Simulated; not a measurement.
The cost of calculations on C5H4BrFO

C5H4BrFO (SMILES FC1=CC(Br)C=CO1) has 12 atoms, and is taken here as neutral and with spin multiplicity 1. A run at the CCSD(T)/def2-SVP level (150 basis functions) finished in 70 s, on 4 threads of an Arm Neoverse V1. Every run below took under five minutes.

Neighbour distances include: C–Br 2.10 Å, C–F 1.32 Å, C–O 1.34 to 1.37 Å, C–C 1.34 to 1.48 Å. Single points, run with an electronic-structure code. Hardware for each run: 4 threads of an Arm Neoverse V1.

Method   Basis                       Energy (hartree)  Correlation energy (hartree)  Wall time  Notes
MP2      def2-TZVPP (321 functions)  −2940.02443       −1.53753                      16 s       16 frozen orbitals
CCSD(T)  def2-SVP (150 functions)    −2939.06176       −1.32086                      70 s       16 frozen orbitals

No cost ratio is given, since the runs differ in settings.

Another geometry was used too. Neighbour distances include: C–Br 2.11 Å, C–F 1.33 Å, C–O 1.34 to 1.36 Å, C–C 1.33 to 1.47 Å. Single point, computed with an electronic-structure code. Settings: def2-SVP (150 functions); no search from other starts. r²SCAN-D4 took 2.6 s on 4 threads of an Arm Neoverse V1. Result: energy −2941.34089 hartree.

The CCSD(T)/def2-SVP run was launched with:
    dft run input.yaml --threads 4 --pin off --max-ram 7830MiB --events-out events.jsonl --progress --plain --runs-dir runs

Each time is the wall time of a single run on a shared host, where other jobs can slow it. The times of the program are those of a development build of December 2026. Unless noted, its times include a search for a lower state from other starts. Results belong to these settings; their convergence is not shown here.
